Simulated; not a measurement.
# The cost of calculations on Li2CuP

The system is a crystal of composition Li2CuP. A relaxation of cell and atoms at the r²SCAN level (8 atoms, 12×12×6 k mesh) took 3.0 min, on 1 thread of an Arm Neoverse V1. Every run below took under five minutes.

Starting cell: 8 atoms, space group P6_3/mmc, edges of 3.989, 3.989 and 7.719 Å, angles of 90°, 90° and 120°, 13.29 Å³ per atom. Relaxations of cell and atoms, run with an electronic-structure code. Settings: a 12×12×6 k mesh; no spin polarisation.
- PBE (plane waves to 420 eV with PAW): 54 s on 1 thread of an Intel Xeon 6975P-C (Granite Rapids); relaxed volume 13.57 Å³/atom, no gap
- r²SCAN (plane waves to 500 eV with PAW): 3.0 min on 1 thread of an Arm Neoverse V1; relaxed volume 13.36 Å³/atom, no gap

No cost ratio is given, since the runs differ in hardware and settings.

The r²SCAN run was launched with `dft run input.yaml --threads 1 --pin off --max-ram 2560MiB --backend cpu --events-out ev --progress --plain --runs-dir out`.

Each time is the wall time of a single run on a host shared with other jobs, which makes it rough. The program was a development build of December 2026, and later builds may differ in speed. The results hold for the settings shown, and need not be converged.
